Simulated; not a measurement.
# C4H7NOSi at 2 levels of theory: results, times and hardware

C4H7NOSi (SMILES NC1=C(O)C=C[SiH2]1) has 14 atoms, and is taken here as neutral and with spin multiplicity 1. A run at the r²SCAN-D4/def2-SVP level (137 basis functions) took 2.7 s, on 2 threads of an Intel Xeon at 2.7 GHz. Every run below took under ten seconds.

Neighbour distances include: Si–C 1.88 to 1.89 Å, C–O 1.38 Å, C–N 1.40 Å, C–C 1.34 to 1.45 Å. Single points, computed with an electronic-structure code. Hardware for each run: 2 threads of an Intel Xeon at 2.7 GHz.
- r²SCAN-D4 (def2-SVP, 137 functions; no search from other starts): 2.7 s; energy −575.57402 hartree, HOMO–LUMO gap 2.64 eV
- HF (STO-3G, 46 functions): 0.55 s; energy −566.81432 hartree

No ratio is drawn from the two times, since the runs differ in settings.

The r²SCAN-D4/def2-SVP run was launched with `dft run input.yaml --threads 2 --pin off --max-ram 5220MiB --events-out events.jsonl --progress --plain --runs-dir runs`.

Each time is the wall time of a single run on a host shared with other jobs, which makes it rough. The times of the program are those of a development build of December 2026. Unless noted, its times include a search for a lower state from other starts. Results belong to these settings; their convergence is not shown here.
